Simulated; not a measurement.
How long does PBE-QIDH take for CoHOCl5?

CoHOCl5 has 8 atoms, and is taken here with a charge of −3 and with spin multiplicity 3, which need not be its ground state. A run at the PBE-QIDH/def2-TZVPD level (327 basis functions) took 76 s, on 4 threads of an Intel Xeon Platinum 8259CL (Cascade Lake), building on an earlier run.

Neighbour distances: Co–Cl 2.23 to 2.25 Å, Co–O 1.81 Å, O–H 0.98 Å. No bond of normal length joins CoHOCl3, Cl and Cl, which come within 17.87 Å. Single points, computed with an electronic-structure code. Settings: def2-TZVPD (327 functions); unrestricted; no search from other starts; started from an earlier run. Each one ran with 4 threads of an Intel Xeon Platinum 8259CL (Cascade Lake).

Method     Energy (hartree)  Wall time  Notes
PBE-D4     −3758.78950       88 s
r²SCAN-D4  −3759.83048       3.9 min
LC-ωPBE    −3759.12692       54 s
PBE0-D4    −3758.93661       1.7 min
PBE-QIDH   −3758.29191       76 s       31 frozen orbitals

No ratio to PBE-D4 is drawn for the higher levels, because of a start from an earlier run. The highest filled level lies above zero in at least one run, where the extra charge is then held only by the finite basis. ⟨S²⟩ of the unrestricted determinant reaches 2.77, against 2.00 for a pure spin state.

The PBE-QIDH run was launched with:
    dft run in.yaml --threads 4 --pin off --events-out ev --progress --plain --max-ram 8704MiB

Times are wall-clock times, each measured once on a shared host, where other jobs can slow it. The program was a development build of December 2026, and later builds may differ in speed. Results belong to these settings; their convergence is not shown here.
